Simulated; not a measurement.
Timings for C2H6F2Se2Ti: BLYP, CCSD(T) and more

C2H6F2Se2Ti (SMILES C[Se][Ti]([F])([F])[Se]C) has 13 atoms, and is taken here as neutral and with spin multiplicity 1. A run at the CCSD(T)/def2-TZVPP level (368 basis functions) took 16 s, on one NVIDIA H100 GPU and 4 threads of an AMD EPYC 7R13 (Zen 3).

Neighbour distances: Ti–Se 2.40 Å, C–Se 1.96 Å, Ti–F 1.75 Å, C–H 1.09 Å. Single points, computed with an electronic-structure code. Hardware for each run: one NVIDIA H100 GPU and 4 threads of an AMD EPYC 7R13 (Zen 3).

Method     Basis                       Energy (hartree)  Correlation energy (hartree)  HOMO–LUMO gap (eV)  Dipole (D)  Wall time  Notes
BLYP-D4    def2-TZVPP (368 functions)  −5932.53248       –                             2.08                –           3.3 s
revPBE-D4  def2-TZVPP (368 functions)  −5931.90456       –                             2.14                –           2.9 s
B97M-V     def2-TZVPP (368 functions)  −5931.28879       –                             2.51                –           4.9 s
r²SCAN-D4  def2-TZVPP (368 functions)  −5932.28207       –                             2.43                2.12        3.7 s      also forces
BHLYP-D4   def2-TZVPP (368 functions)  −5932.25388       –                             6.09                –           2.1 s
HSE06-D4   def2-TZVPP (368 functions)  −5931.37687       –                             3.34                –           2.4 s
PBE0-D4    def2-TZVPP (368 functions)  −5931.39215       –                             4.10                –           2.4 s
B2PLYP     def2-TZVPP (368 functions)  −5931.34722       –                             –                   –           3.1 s      27 frozen orbitals
MP2        def2-QZVPP (679 functions)  −5929.20709       −2.56371                      –                   –           6.0 s      27 frozen orbitals
RPA@PBE    def2-TZVPP (368 functions)  −5929.21380       −2.84953                      –                   –           3.2 s      27 frozen orbitals
CCSD(T)    def2-TZVPP (368 functions)  −5928.47448       −1.95344                      –                   –           16 s       27 frozen orbitals

No ratio to BLYP-D4/def2-TZVPP is drawn for the higher levels, because of different settings or a GPU on a shared host.

The CCSD(T)/def2-TZVPP run was launched with:
    dft run in.yaml --threads 4 --pin off --events-out ev --progress --plain --max-ram 41984MiB --backend cuda --devices 0, --max-vram 37GiB

Times are wall-clock times, each measured once on a host shared with other jobs, which makes it rough. Other jobs may have used the GPU too. The times of the program are those of a development build of December 2026. Unless noted, its times include a search for a lower state from other starts. Results belong to these settings; their convergence is not shown here.
